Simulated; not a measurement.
# The cost of calculations on MgB17O26

The system is a supercell of composition MgB17O26. A run at the HSE06 level (44 atoms, 1×1×1 shifted k mesh) took 60 s, on 8 threads of an Arm Neoverse V2, building on an earlier run. Every run below took under five minutes.

Cell: 44 atoms, edges of 7.531, 7.531 and 8.366 Å, angles of 90°, 90° and 120°, 9.34 Å³ per atom. Single points with forces, run with an electronic-structure code. Settings: a 1×1×1 shifted k mesh; spin-polarised; total moment held. Hardware for each run: 8 threads of an Arm Neoverse V2.
- PBEsol (plane waves to 550 eV with PAW (an earlier set)): 7.0 s; gap 1.80 eV, largest force 0.025 eV/Å, net moment 1.00 μB
- r²SCAN (plane waves to 500 eV with PAW (an earlier set)): 11 s; gap 2.80 eV, largest force 0.294 eV/Å, net moment 1.00 μB
- HSE06 (plane waves to 420 eV with PAW (an earlier set); started from an earlier run; also populations, field gradients and analysis of states): 60 s; gap 3.42 eV, largest force 0.454 eV/Å, net moment 1.00 μB

No ratio to PBEsol is drawn for r²SCAN or HSE06, since the runs differ in settings.

The HSE06 run was launched with `dft run input.yaml --threads 8 --pin off --max-ram 19783MiB --backend cpu --events-out ev --progress --plain --runs-dir out`.

Each time is the wall time of a single run on a shared host, where other jobs can slow it. The program was a development build of December 2026, and later builds may differ in speed. With spin, its times can include a search for a lower state. Gaps lie between the cell's highest filled and lowest empty level on the k mesh. The 1×1×1 mesh is coarse, and a denser one would cost more. The results hold for the settings shown, and need not be converged.
